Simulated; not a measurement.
# W4Si7 at 3 levels of theory: results, times and hardware

The system is a supercell of composition W4Si7. A run at the r²SCAN level (11 atoms, 4×4×3 k mesh) took 5.5 s, on 8 threads of an Arm Neoverse V1. Every run below took under ten seconds.

Cell: 11 atoms, edges of 4.567, 4.567 and 7.868 Å, angles of 90°, 14.92 Å³ per atom. Single points with forces, computed with an electronic-structure code. Settings: a 4×4×3 k mesh; no spin polarisation. Each one ran with 8 threads of an Arm Neoverse V1.
- LDA (plane waves to 420 eV with PAW (an earlier set)): 2.5 s; no gap, largest force 0.130 eV/Å
- PBEsol (plane waves to 420 eV with PAW (an earlier set)): 2.5 s; no gap, largest force 0.063 eV/Å
- r²SCAN (plane waves to 500 eV with PAW (an earlier set)): 5.5 s; no gap, largest force 0.146 eV/Å

No ratio to LDA is drawn for r²SCAN, since the runs differ in settings.

The r²SCAN run was launched with `dft run input.yaml --threads 8 --pin off --max-ram 19783MiB --backend cpu --events-out ev --progress --plain --runs-dir out`.

Times are wall-clock times, each measured once on a host shared with other jobs, which makes it rough. The program was a development build of December 2026, and later builds may differ in speed. Results belong to these settings; their convergence is not shown here.
